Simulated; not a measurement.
# C5H6F2S: results and run times by method

C5H6F2S (SMILES FC1=CCC(F)CS1) has 14 atoms, and is taken here as neutral and with spin multiplicity 1. A run at the r²SCAN-D4/def2-SVP level (146 basis functions) finished in 2.1 s, on 4 threads of an Arm Neoverse V2. Every run below took under ten seconds.

Neighbour distances: C–S 1.76 to 1.82 Å, C–F 1.34 to 1.38 Å, C–C 1.33 to 1.52 Å, C–H 1.08 to 1.10 Å. Single points, computed with an electronic-structure code. Each one ran with 4 threads of an Arm Neoverse V2.
- r²SCAN-D4 (def2-SVP, 146 functions; no search from other starts): 2.1 s; energy −791.34986 hartree
- HF (STO-3G, 50 functions): 0.18 s; energy −779.76838 hartree

No cost ratio is given, since the runs differ in settings.

The r²SCAN-D4/def2-SVP run was launched with `dft run input.yaml --threads 4 --pin off --max-ram 7830MiB --events-out events.jsonl --progress --plain --runs-dir runs`.

Each time is the wall time of a single run on a host shared with other jobs, which makes it rough. The program was a development build of December 2026, and later builds may differ in speed. Unless noted, its times include a search for a lower state from other starts. The results hold for the settings shown, and need not be converged.
